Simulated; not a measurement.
# Timings for CrSi48C47: PBE, HSE06 and more

The system is a supercell of composition CrSi48C47. A run at the HSE06 level (96 atoms, 1×1×1 shifted k mesh) took 15 min, on 7 threads of an Arm Neoverse V2.

Cell: 96 atoms, edges of 9.234, 10.663 and 10.076 Å, angles of 90°, 10.33 Å³ per atom. Single points with forces, populations and analysis of states, computed with an electronic-structure code. Settings: a 1×1×1 shifted k mesh; spin-polarised; symmetry off.

| Method | Basis | Gap (eV) | Largest force (eV/Å) | Net moment (μB) | Wall time | Hardware |
| --- | --- | --- | --- | --- | --- | --- |
| LDA | PAW, 420 eV | 0.21 | 0.172 | 2.00 | 7.2 s | 1 × NVIDIA H100 + 4 threads, AMD EPYC 7R13 (Zen 3) |
| PBE | PAW, 420 eV | 0.50 | 0.186 | 2.00 | 6.7 s | 1 × NVIDIA H100 + 4 threads, AMD EPYC 7R13 (Zen 3) |
| r²SCAN | PAW, 500 eV | 1.05 | 0.668 | 2.00 | 12 s | 1 × NVIDIA H100 + 4 threads, AMD EPYC 7R13 (Zen 3) |
| HSE06 | PAW, 420 eV | – | 0.494 | – | 15 min | 7 threads, Arm Neoverse V2 |
| PBE0 | PAW, 420 eV | – | 0.504 | – | 65 s | 1 × NVIDIA H100 + 4 threads, AMD EPYC 7R13 (Zen 3) |

No ratio to PBE is drawn for r²SCAN, HSE06 or PBE0, because of different hardware or settings or searches for a lower state. At one k point in this cell, the results of HSE06 and PBE0 may be off.

The PBE0 run was launched with `dft run in.yaml --threads 4 --pin off --max-ram 42750MiB --runs-dir r --events-out ev --progress --plain --backend cuda --devices 0, --max-vram 37GiB`.

Each time is the wall time of a single run on a host shared with other jobs, which makes it rough. Other jobs may have used the GPU too. The times of the program are those of a development build of December 2026. With spin, its times can include a search for a lower state. Gaps lie between the cell's highest filled and lowest empty level on the k mesh. The results hold for the settings shown, and need not be converged.
